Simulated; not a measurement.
# The cost of calculations on C3HFO

C3HFO has 6 atoms, and is taken here with a charge of +1 and with spin multiplicity 2. A run at the CCSD(T)/def2-TZVPP level (169 basis functions) finished in 50 s, on 2 threads of an Intel Xeon 6975P-C (Granite Rapids).

Neighbour distances: C–F 1.26 Å, C–O 1.20 Å, C–C 1.20 to 1.44 Å, C–H 1.11 Å. Single points, computed with an electronic-structure code. Settings: unrestricted. Each run used 2 threads of an Intel Xeon 6975P-C (Granite Rapids).

| Method | Basis | Energy (hartree) | Correlation energy (hartree) | Wall time | Notes |
| --- | --- | --- | --- | --- | --- |
| PBE-D4 | def2-TZVPP (169 functions) | −289.29989 | – | 6.0 s |  |
| r²SCAN-D4 | def2-TZVPP (169 functions) | −289.45837 | – | 11 s |  |
| B3LYP-D4 | def2-TZVPP (169 functions) | −289.60287 | – | 5.0 s |  |
| PBE0-D4 | def2-TZVPP (169 functions) | −289.28567 | – | 3.1 s |  |
| ωB97M-V | def2-TZVPP (169 functions) | −289.51347 | – | 8.0 s |  |
| B2PLYP | def2-TZVPP (169 functions) | −289.39835 | – | 4.5 s | 5 frozen orbitals |
| MP2 | def2-QZVPP (315 functions) | −289.07438 | −0.91659 | 75 s | 5 frozen orbitals |
| CCSD(T) | def2-TZVPP (169 functions) | −289.05945 | −0.91379 | 50 s | 5 frozen orbitals |

No ratio to PBE-D4/def2-TZVPP is drawn for the higher levels, because of different settings or searches for a lower state.

The CCSD(T)/def2-TZVPP run was launched with `dft run in.yaml --threads 2 --pin off --events-out ev --progress --plain --max-ram 4352MiB`.

Each time is the wall time of a single run on a shared host, where other jobs can slow it. The times of the program are those of a development build of December 2026. Unless noted, its times include a search for a lower state from other starts. Results belong to these settings; their convergence is not shown here.
